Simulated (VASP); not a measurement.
# PuMn2 at 2 levels of theory: results, times and hardware

The system is a crystal of composition PuMn2. A run at the r²SCAN level (6 atoms, 6×6×6 k mesh) needed 21 min in VASP, with 1 MPI rank on an Intel Xeon Platinum 8259CL (Cascade Lake).

Cell: 6 atoms, space group Fd-3m, edges of 5.155 Å, angles of 60°, 16.14 Å³ per atom. Single point with populations and fields on a grid, run with VASP 6.6.1. Settings: plane waves to 540 eV with PAW (Mn_pv, Pu); a 3×3×3 k mesh; spin-polarised. PBE+U (U = 4 eV on Pu) took 5.1 min with 1 MPI rank on an Intel Xeon Platinum 8559C (Emerald Rapids). Result: no gap, pressure −0.2 GPa, net moment 1.36 μB.

Another cell: 6 atoms, space group Fd-3m, edges of 5.193 Å, angles of 60°, 16.50 Å³ per atom. Single point, run with VASP 6.6.1. Settings: plane waves to 800 eV with PAW (Mn_pv, Pu); a 6×6×6 k mesh; no spin polarisation. r²SCAN took 21 min with 1 MPI rank on an Intel Xeon Platinum 8259CL (Cascade Lake). Result: no gap, pressure −28.4 GPa.

The time of r²SCAN includes a first step with PBE, which took 7.5 min.

Each step of the r²SCAN run was launched with `mpirun -np 1 vasp_std > vasp.out`.

Times are wall-clock times, each measured once on a host shared with other jobs, which makes it rough. The 3×3×3 mesh is coarse, and a denser one would cost more. Some runs may not have reached the lowest state. Results belong to these settings; their convergence is not shown here.
